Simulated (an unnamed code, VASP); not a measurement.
# How long does HSE06 take for In10P10?

The system is a slab of composition In10P10. A run at the HSE06 level (20 atoms, 4×3×1 k mesh) needed 28 s in the unnamed code, on one NVIDIA GB300 GPU and 8 threads of an Arm Neoverse V2.

Cell: 20 atoms, edges of 4.156, 5.878 and 31.704 Å, angles of 90°. Single points with forces, populations and analysis of states, computed with the unnamed code. Settings: a 4×3×1 k mesh; no spin polarisation. Hardware for each run: one NVIDIA GB300 GPU and 8 threads of an Arm Neoverse V2.
- r²SCAN (plane waves to 500 eV with PAW): 3.8 s; gap 1.35 eV, largest force 0.109 eV/Å
- HSE06 (plane waves to 420 eV with PAW): 28 s; gap 1.70 eV, largest force 0.114 eV/Å

No ratio is drawn from the two times, since the runs differ in settings.

The cell is the same as above. Single point with forces, stress and fields on a grid, run with VASP 6.6.1. Settings: plane waves to 400 eV with PAW (In_d, P); a 6×4×1 k mesh; no spin polarisation; PBEsol with 1 MPI rank on an Intel Xeon. Result: gap 0.89 eV, largest force 0.017 eV/Å.

Another structure of this composition, at the start: 20 atoms, edges of 4.157, 6.812 and 29.602 Å, angles of 90°. Relaxation of the atoms, run with the unnamed code. Settings: plane waves to 500 eV with PAW (an earlier set); a 5×4×1 k mesh; no spin polarisation. r²SCAN+rVV10 took 6.4 min on 4 threads of an Intel Xeon Platinum 8488C (Sapphire Rapids). Result: gap 1.22 eV.

The HSE06 run was launched with `dft run in.yaml --threads 8 --pin off --max-ram 118750MiB --runs-dir r --events-out ev --progress --plain --backend cuda --devices 0,`.

Times are wall-clock times, each measured once on a host shared with other jobs, which makes it rough. Other jobs may have used the GPU too. The times of the unnamed code are those of a development build of December 2026. Gaps lie between the cell's highest filled and lowest empty level on the k mesh. The results hold for the settings shown, and need not be converged.
